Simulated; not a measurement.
The cost of calculations on Li7Sn2

Li7Sn2 has 9 atoms, and is taken here as neutral and with spin multiplicity 4, which need not be its ground state. A run at the CCSD(T)/def2-SVP level (115 basis functions) needed 2.8 min, on 4 threads of an Arm Neoverse N1, building on an earlier run. Every run below took under five minutes.

Neighbour distances: Sn–Sn 3.25 Å, Li–Sn 2.71 to 2.90 Å, Li–Li 2.88 to 3.19 Å. Single points, computed with an electronic-structure code. Settings: unrestricted; no search from other starts; core potential; started from an earlier run. Hardware for each run: 4 threads of an Arm Neoverse N1.

Method     Basis                      Energy (hartree)  Correlation energy (hartree)  Wall time  Notes
PBE-D4     def2-TZVP (198 functions)  −481.21372        –                             10 s
r²SCAN-D4  def2-TZVP (198 functions)  −481.49847        –                             24 s
PBE0-D4    def2-TZVP (198 functions)  −481.25511        –                             19 s
ωB97M-V    def2-TZVP (198 functions)  −481.17479        –                             2.7 min
PBE-QIDH   def2-TZVP (198 functions)  −480.86767        –                             28 s       8 frozen orbitals
MP2        def2-TZVP (198 functions)  −479.88497        −0.93948                      16 s       8 frozen orbitals
CCSD(T)    def2-SVP (115 functions)   −479.23245        −0.34197                      2.8 min    8 frozen orbitals

No ratio to PBE-D4/def2-TZVP is drawn for the higher levels, because of different settings or a start from an earlier run.

The CCSD(T)/def2-SVP run was launched with:
    dft run in.yaml --threads 4 --pin off --events-out ev --progress --plain --max-ram 8704MiB

Each time is the wall time of a single run on a host shared with other jobs, which makes it rough. The times of the program are those of a development build of December 2026. Results belong to these settings; their convergence is not shown here.
